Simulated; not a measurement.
# C4H11AlO: results and run times by method

C4H11AlO has 17 atoms, and is taken here as neutral and with spin multiplicity 1. A run at the CCSD(T)/def2-SVP level (143 basis functions) took 79 s, on 2 threads of an Intel Xeon at 2.5 GHz (Skylake/Cascade Lake). Every run below took under five minutes.

Neighbour distances include: Al–O 1.98 Å, Al–C 1.97 to 1.98 Å, C–O 1.42 to 1.49 Å, C–C 1.54 Å. Single points, computed with an electronic-structure code. Each run used 2 threads of an Intel Xeon at 2.5 GHz (Skylake/Cascade Lake).

| Method | Basis | Energy (hartree) | Correlation energy (hartree) | Wall time | Notes |
| --- | --- | --- | --- | --- | --- |
| MP2 | def2-TZVPP (351 functions) | −475.75070 | −1.02511 | 47 s | 10 frozen orbitals |
| CCSD(T) | def2-SVP (143 functions) | −475.30670 | −0.92704 | 79 s | 10 frozen orbitals |

No ratio is drawn from the two times, since the runs differ in settings.

Another geometry was used too. Neighbour distances include: Al–O 1.84 Å, Al–C 2.00 to 2.01 Å, C–O 1.40 to 1.49 Å, C–C 1.54 Å. Single point, run with an electronic-structure code. Settings: def2-SVP (143 functions); no search from other starts. r²SCAN-D4 took 9.1 s on 2 threads of an Intel Xeon at 2.5 GHz (Skylake/Cascade Lake). Result: energy −476.24646 hartree, HOMO–LUMO gap 6.08 eV.

The CCSD(T)/def2-SVP run was launched with `dft run input.yaml --threads 2 --pin off --max-ram 5220MiB --events-out events.jsonl --progress --plain --runs-dir runs`.

Times are wall-clock times, each measured once on a host shared with other jobs, which makes it rough. The times of the program are those of a development build of December 2026. Unless noted, its times include a search for a lower state from other starts. Results belong to these settings; their convergence is not shown here.
